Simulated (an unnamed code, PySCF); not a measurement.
# C3HClFNSe at 4 levels of theory: results, times and hardware

C3HClFNSe (SMILES Fc1cnc(Cl)[se]1) has 8 atoms, and is taken here as neutral and with spin multiplicity 1. A run at the CCSD(T)/def2-SVP level (125 basis functions) took 38 s in the unnamed code, on 2 threads of an Intel Xeon at 2.7 GHz.

Neighbour distances include: C–Se 1.90 to 1.92 Å, C–Cl 1.72 Å, C–F 1.33 Å, C–N 1.29 to 1.37 Å. Single points, run with the unnamed code. Each run used 2 threads of an Intel Xeon at 2.7 GHz.

| Method | Basis | Energy (hartree) | Correlation energy (hartree) | Wall time | Notes |
| --- | --- | --- | --- | --- | --- |
| MP2 | def2-TZVPP (259 functions) | −3128.84715 | −1.37292 | 15 s | 19 frozen orbitals |
| CCSD(T) | def2-SVP (125 functions) | −3127.85811 | −1.16261 | 38 s | 19 frozen orbitals |

No cost ratio is given, since the runs differ in settings.

Another geometry was used too. Neighbour distances include: C–Se 1.88 to 1.92 Å, C–Cl 1.68 Å, C–F 1.33 Å, C–N 1.28 to 1.35 Å. TDDFT calculation with polarisability and fields on a grid, computed with PySCF 2.14.0 (with in-house routines). Settings: def2-SVPD (179 functions); density fitting; PBE0 (6 singlets and 2 triplets). Result: lowest singlet excitation 4.46 eV, HOMO–LUMO gap 5.70 eV.

Neighbour distances include: C–Se 1.88 to 1.92 Å, C–Cl 1.68 Å, C–F 1.33 Å, C–N 1.28 to 1.35 Å. Single point, run with the unnamed code. Settings: def2-SVP (125 functions); no search from other starts. r²SCAN-D4 took 3.6 s on 2 threads of an Intel Xeon at 2.7 GHz. Result: energy −3130.42382 hartree.

The CCSD(T)/def2-SVP run was launched with `dft run input.yaml --threads 2 --pin off --max-ram 4350MiB --events-out events.jsonl --progress --plain --runs-dir runs`.

Times are wall-clock times, each measured once on a host shared with other jobs, which makes it rough. The unnamed code was a development build of December 2026, and later builds may differ in speed. Unless noted, its times include a search for a lower state from other starts. The results hold for the settings shown, and need not be converged.
